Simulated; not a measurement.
# Be10: results and run times by method

Be10 has 10 atoms, and is taken here as neutral and with spin multiplicity 3, which need not be its ground state. A run at the PBE0/def2-TZVP level (190 basis functions) took 30 s, on 4 threads of an Arm Neoverse N1. Every run below took under a minute.

Neighbour distances: Be–Be 2.07 to 2.23 Å. Single points, computed with an electronic-structure code. Settings: def2-TZVP (190 functions); unrestricted; no search from other starts. Each run used 4 threads of an Arm Neoverse N1.

| Method | Energy (hartree) | Wall time | Notes |
| --- | --- | --- | --- |
| PBE | −147.02812 | 22 s | started from an earlier run |
| r²SCAN | −147.23446 | 56 s | started from an earlier run |
| PBE0 | −147.07163 | 30 s |  |

No ratio to PBE is drawn for r²SCAN or PBE0, because of different settings or a start from an earlier run.

The PBE0 run was launched with `dft run in.yaml --threads 4 --pin off --events-out ev --progress --plain --max-ram 3916MiB`.

Each time is the wall time of a single run on a host shared with other jobs, which makes it rough. The program was a development build of December 2026, and later builds may differ in speed. The results hold for the settings shown, and need not be converged.
